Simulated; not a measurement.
# Timings for GaSiPH3: HF and r²SCAN

GaSiPH3 (SMILES [SiH][Ga][PH2]) has 6 atoms, and is taken here as neutral and with spin multiplicity 2. A run at the r²SCAN-D4/def2-SVP level (83 basis functions) needed 13 s, on 1 thread of an AMD EPYC (Zen 3). Every run below took under a minute.

Neighbour distances: Ga–P 2.49 Å, Ga–Si 2.43 Å, P–H 1.40 to 1.41 Å, Si–H 1.54 Å. Single points, computed with an electronic-structure code. Settings: unrestricted. Each run used 1 thread of an AMD EPYC (Zen 3).

| Method | Basis | Energy (hartree) | Wall time | Notes |
| --- | --- | --- | --- | --- |
| r²SCAN-D4 | def2-SVP (83 functions) | −2556.93713 | 13 s | no search from other starts |
| HF | STO-3G (39 functions) | −2525.19916 | 22 s |  |

No ratio is drawn from the two times, since the runs differ in settings. ⟨S²⟩ of the unrestricted determinant reaches 1.88, against 0.75 for a pure spin state.

The r²SCAN-D4/def2-SVP run was launched with `dft run input.yaml --threads 1 --pin off --max-ram 2610MiB --events-out events.jsonl --progress --plain --runs-dir runs`.

Times are wall-clock times, each measured once on a shared host, where other jobs can slow it. The times of the program are those of a development build of December 2026. Unless noted, its times include a search for a lower state from other starts. Results belong to these settings; their convergence is not shown here.
